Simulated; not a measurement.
# CH7FNPSi at 11 levels of theory: results, times and hardware

CH7FNPSi (SMILES FC[SiH2]NP) has 12 atoms, and is taken here as neutral and with spin multiplicity 1. A run at the CCSD(T)/def2-TZVPP level (275 basis functions) needed 3.3 min, on 4 threads of an Arm Neoverse V2. Every run below took under five minutes.

Neighbour distances include: P–N 1.70 Å, Si–N 1.73 Å, Si–C 1.89 Å, C–F 1.39 Å. Single points, run with an electronic-structure code. Each one ran with 4 threads of an Arm Neoverse V2.

| Method | Basis | Energy (hartree) | Correlation energy (hartree) | HOMO–LUMO gap (eV) | Dipole (D) | Wall time | Notes |
| --- | --- | --- | --- | --- | --- | --- | --- |
| BLYP-D4 | def2-TZVPP (275 functions) | −827.83539 | – | 5.15 | – | 2.0 s |  |
| revPBE-D4 | def2-TZVPP (275 functions) | −827.70792 | – | 5.20 | – | 1.9 s |  |
| B97M-V | def2-TZVPP (275 functions) | −827.66542 | – | 5.73 | – | 9.5 s |  |
| r²SCAN-D4 | def2-TZVPP (275 functions) | −827.72412 | – | 5.78 | 0.95 | 4.7 s | also forces |
| HSE06-D4 | def2-TZVPP (275 functions) | −827.39576 | – | 6.53 | – | 3.3 s |  |
| PBE0-D4 | def2-TZVPP (275 functions) | −827.41943 | – | 7.31 | – | 3.1 s |  |
| r²SCANh-D4 | def2-TZVPP (275 functions) | −827.71129 | – | 6.56 | – | 4.8 s |  |
| B2PLYP | def2-TZVPP (275 functions) | −827.49327 | – | – | – | 6.0 s | 13 frozen orbitals |
| MP2 | def2-QZVPP (521 functions) | −826.63614 | −0.98019 | – | – | 24 s | 13 frozen orbitals |
| RPA@PBE | def2-TZVPP (275 functions) | −827.07958 | −1.52006 | – | – | 4.8 s | 13 frozen orbitals |
| CCSD(T) | def2-TZVPP (275 functions) | −826.62417 | −0.99675 | – | – | 3.3 min | 13 frozen orbitals |

At the same numerical settings on the same kind of machine, B2PLYP/def2-TZVPP took about 3.0 times as long as BLYP-D4/def2-TZVPP, RPA@PBE/def2-TZVPP about 2.4 times and CCSD(T)/def2-TZVPP about 100 times. No ratio to BLYP-D4/def2-TZVPP is drawn for r²SCAN-D4/def2-TZVPP or MP2/def2-QZVPP, since the runs differ in settings.

The CCSD(T)/def2-TZVPP run was launched with `dft run in.yaml --threads 4 --pin off --events-out ev --progress --plain --max-ram 10444MiB`.

Each time is the wall time of a single run on a host shared with other jobs, which makes it rough. The times of the program are those of a development build of December 2026. Unless noted, its times include a search for a lower state from other starts. The results hold for the settings shown, and need not be converged.
